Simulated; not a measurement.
# Be31MnSe32: results and run times by method

The system is a supercell of composition Be31MnSe32. A run at the HSE06 level (64 atoms, 1×1×1 shifted k mesh) finished in 36 s, on one NVIDIA GB200 GPU and 8 threads of an Arm Neoverse V2. Every run below took under a minute.

Cell: 64 atoms, edges of 10.258 Å, angles of 90°, 16.86 Å³ per atom. Single point with forces, populations and analysis of states, computed with an electronic-structure code. Settings: plane waves to 420 eV with PAW; a 1×1×1 shifted k mesh; spin-polarised; symmetry off. HSE06 took 36 s on one NVIDIA GB200 GPU and 8 threads of an Arm Neoverse V2. Result: largest force 0.394 eV/Å.

At one k point in this cell, the results of HSE06 may be off.

Starting cell: 64 atoms, edges of 10.258 Å, angles of 90°, 16.86 Å³ per atom. Its atoms' positions may differ from those above. Relaxation of the atoms, computed with an electronic-structure code. Further output: populations. Settings: plane waves to 420 eV with PAW; a 1×1×1 shifted k mesh; spin-polarised; symmetry off. PBEsol took 6.2 s on one NVIDIA GB200 GPU and 8 threads of an Arm Neoverse V2. Result: gap 1.84 eV, net moment 5.00 μB.

The HSE06 run was launched with `dft run in.yaml --threads 8 --pin off --max-ram 118750MiB --runs-dir r --events-out ev --progress --plain --backend cuda --devices 0, --max-vram 170GiB`.

Times are wall-clock times, each measured once on a shared host, where other jobs can slow it. Other jobs may have used the GPU too. The program was a development build of December 2026, and later builds may differ in speed. With spin, its times can include a search for a lower state. Gaps lie between the cell's highest filled and lowest empty level on the k mesh. The results hold for the settings shown, and need not be converged.
